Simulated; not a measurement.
# Timings for C5H5ClO: r²SCAN, CCSD(T) and more

C5H5ClO (SMILES Cc1occc1Cl) has 12 atoms, and is taken here as neutral and with spin multiplicity 1. A run at the CCSD(T)/def2-SVP level (127 basis functions) finished in 49 s, on 2 threads of an Intel Xeon at 2.5 GHz (Skylake/Cascade Lake).

Neighbour distances: C–Cl 1.72 Å, C–O 1.35 Å, C–C 1.36 to 1.48 Å, C–H 1.09 to 1.10 Å. Single points, computed with an electronic-structure code. Each run used 2 threads of an Intel Xeon at 2.5 GHz (Skylake/Cascade Lake).
- MP2 (def2-TZVPP, 298 functions; 11 frozen orbitals): 34 s; energy −727.91926 hartree, correlation energy −1.22336 hartree
- CCSD(T) (def2-SVP, 127 functions; 11 frozen orbitals): 49 s; energy −727.29607 hartree, correlation energy −1.06101 hartree

No ratio is drawn from the two times, since the runs differ in settings.

Another geometry was used too. Neighbour distances: C–Cl 1.71 Å, C–O 1.34 to 1.35 Å, C–C 1.36 to 1.49 Å, C–H 1.07 to 1.09 Å. Single point, computed with an electronic-structure code. Settings: def2-SVP (127 functions); no search from other starts. r²SCAN-D4 took 5.4 s on 2 threads of an Intel Xeon at 2.5 GHz (Skylake/Cascade Lake). Result: energy −728.41995 hartree, HOMO–LUMO gap 5.01 eV.

The CCSD(T)/def2-SVP run was launched with `dft run input.yaml --threads 2 --pin off --max-ram 5220MiB --events-out events.jsonl --progress --plain --runs-dir runs`.

Times are wall-clock times, each measured once on a host shared with other jobs, which makes it rough. The program was a development build of December 2026, and later builds may differ in speed. Unless noted, its times include a search for a lower state from other starts. Results belong to these settings; their convergence is not shown here.
